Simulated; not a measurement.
C2H3FSi2 at 2 levels of theory: results, times and hardware

C2H3FSi2 (SMILES C1C2[Si-]3[F+][Si]123) has 8 atoms, and is taken here as neutral and with spin multiplicity 1. A run at the CCSD(T)/def2-SVP level (93 basis functions) took 8.1 s, on 1 thread of an Arm Neoverse V2. Every run below took under ten seconds.

Neighbour distances include: Si–Si 2.58 Å, Si–F 1.87 to 1.96 Å, Si–C 1.82 to 2.15 Å, C–C 1.47 Å. Single points, run with an electronic-structure code. Each one ran with 1 thread of an Arm Neoverse V2.

Method   Basis                       Energy (hartree)  Correlation energy (hartree)  Wall time  Notes
MP2      def2-TZVPP (219 functions)  −755.61830        −0.79487                      8.4 s      13 frozen orbitals
CCSD(T)  def2-SVP (93 functions)     −755.10242        −0.69228                      8.1 s      13 frozen orbitals

No ratio is drawn from the two times, since the runs differ in settings.

The CCSD(T)/def2-SVP run was launched with:
    dft run input.yaml --threads 1 --pin off --max-ram 2610MiB --events-out events.jsonl --progress --plain --runs-dir runs

Times are wall-clock times, each measured once on a shared host, where other jobs can slow it. The program was a development build of December 2026, and later builds may differ in speed. Unless noted, its times include a search for a lower state from other starts. The results hold for the settings shown, and need not be converged.
